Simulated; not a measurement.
# CH6BClGe at 2 levels of theory: results, times and hardware

CH6BClGe has 10 atoms, and is taken here as neutral and with spin multiplicity 1. A run at the r²SCAN-D4/def2-SVP level (108 basis functions) needed 4.8 s, on 1 thread of an Arm Neoverse V1. Every run below took under ten seconds.

Neighbour distances include: Ge–Cl 2.14 Å, B–C 1.56 Å, Ge–H 1.69 Å, C–H 1.09 Å. No bond of normal length joins CH5B and GeHCl, which come within 2.64 Å. Single points, computed with an electronic-structure code. Hardware for each run: 1 thread of an Arm Neoverse V1.
- r²SCAN-D4 (def2-SVP, 108 functions; no search from other starts): 4.8 s; energy −2603.20617 hartree
- HF (STO-3G, 43 functions): 0.47 s; energy −2571.57093 hartree

No cost ratio is given, since the runs differ in settings.

The r²SCAN-D4/def2-SVP run was launched with `dft run input.yaml --threads 1 --pin off --max-ram 2610MiB --events-out events.jsonl --progress --plain --runs-dir runs`.

Each time is the wall time of a single run on a host shared with other jobs, which makes it rough. The program was a development build of December 2026, and later builds may differ in speed. Unless noted, its times include a search for a lower state from other starts. The results hold for the settings shown, and need not be converged.
